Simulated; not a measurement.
# Bi5: results and run times by method

Bi5 has 5 atoms, and is taken here with a charge of −1 and with spin multiplicity 1. A run at the CCSD(T)/def2-SVPD level (160 basis functions) needed 3.8 min, on 4 threads of an Arm Neoverse V2, building on an earlier run. Every run below took under five minutes.

Neighbour distances: Bi–Bi 2.72 to 3.19 Å. Single points, computed with an electronic-structure code. Settings: no search from other starts; core potential; started from an earlier run. Each run used 4 threads of an Arm Neoverse V2.

| Method | Basis | Energy (hartree) | Correlation energy (hartree) | HOMO–LUMO gap (eV) | Wall time | Notes |
| --- | --- | --- | --- | --- | --- | --- |
| BLYP-D4 | def2-TZVPD (280 functions) | −1073.31109 | – | 0.41 | 7.0 s |  |
| PBE-D4 | def2-TZVPD (280 functions) | −1073.59558 | – | 0.44 | 6.5 s | also forces |
| r²SCAN-D4 | def2-TZVPD (280 functions) | −1073.92685 | – | 0.54 | 12 s |  |
| HF | def2-TZVPD (280 functions) | −1067.94975 | – | 4.83 | 26 s |  |
| PBE0-D4 | def2-TZVPD (280 functions) | −1073.44362 | – | 1.45 | 12 s |  |
| ωB97M-V | def2-TZVPD (280 functions) | −1073.04360 | – | 4.30 | 47 s |  |
| MP2 | def2-TZVPD (280 functions) | −1070.19048 | −2.24068 | – | 59 s | 20 frozen orbitals |
| CCSD(T) | def2-SVPD (160 functions) | −1068.60200 | −0.68281 | – | 3.8 min | 20 frozen orbitals |

No ratio to PBE-D4/def2-TZVPD is drawn for the higher levels, since the runs differ in settings.

The CCSD(T)/def2-SVPD run was launched with `dft run in.yaml --threads 4 --pin off --events-out ev --progress --plain --max-ram 4787MiB`.

Each time is the wall time of a single run on a shared host, where other jobs can slow it. The program was a development build of December 2026, and later builds may differ in speed. The results hold for the settings shown, and need not be converged.
